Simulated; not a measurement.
# InSiH3OF: results and run times by method

InSiH3OF has 7 atoms, and is taken here with a charge of −1 and with spin multiplicity 1. A run at the CCSD(T)/def2-SVP level (87 basis functions) finished in 9.9 s, on 1 thread of an Arm Neoverse V2. Every run below took under a minute.

Neighbour distances: In–F 2.06 Å, In–O 2.14 Å, Si–O 1.62 Å, Si–H 1.51 to 1.52 Å. Single points, run with an electronic-structure code. Settings: def2-SVP (87 functions); core potential. Each run used 1 thread of an Arm Neoverse V2.

| Method | Energy (hartree) | Correlation energy (hartree) | Wall time | Notes |
| --- | --- | --- | --- | --- |
| BLYP | −656.34899 | – | 1.9 s |  |
| PBE | −656.09092 | – | 1.7 s |  |
| r²SCAN | −656.38677 | – | 4.8 s |  |
| HF | −654.09237 | – | 1.0 s |  |
| B3LYP | −656.51197 | – | 2.9 s |  |
| PBE0-D4 | −656.12194 | – | 2.8 s |  |
| ωB97M-V | −656.29144 | – | 14 s |  |
| B2PLYP | −655.87744 | – | 4.8 s | 11 frozen orbitals |
| MP2 | −654.65486 | −0.56248 | 1.4 s | 11 frozen orbitals |
| RPA@PBE | −654.93931 | −0.91085 | 4.2 s | 11 frozen orbitals |
| CCSD(T) | −654.70031 | −0.60793 | 9.9 s | 11 frozen orbitals |

On like hardware and at like settings, ωB97M-V took about 8.3 times as long as PBE, MP2 about 0.84 times and RPA@PBE about 2.5 times. A ratio under one can come from fewer iterations or a quieter host. No ratio to PBE is drawn for B2PLYP or CCSD(T), since the runs differ in settings. MP2 gives 93 % of the correlation energy of CCSD(T).

The CCSD(T) run was launched with `dft run in.yaml --threads 1 --pin off --max-ram 3480MiB --events-out events.jsonl --progress --plain --runs-dir runs`.

Each time is the wall time of a single run on a shared host, where other jobs can slow it. The program was a development build of December 2026, and later builds may differ in speed. Unless noted, its times include a search for a lower state from other starts. The results hold for the settings shown, and need not be converged.
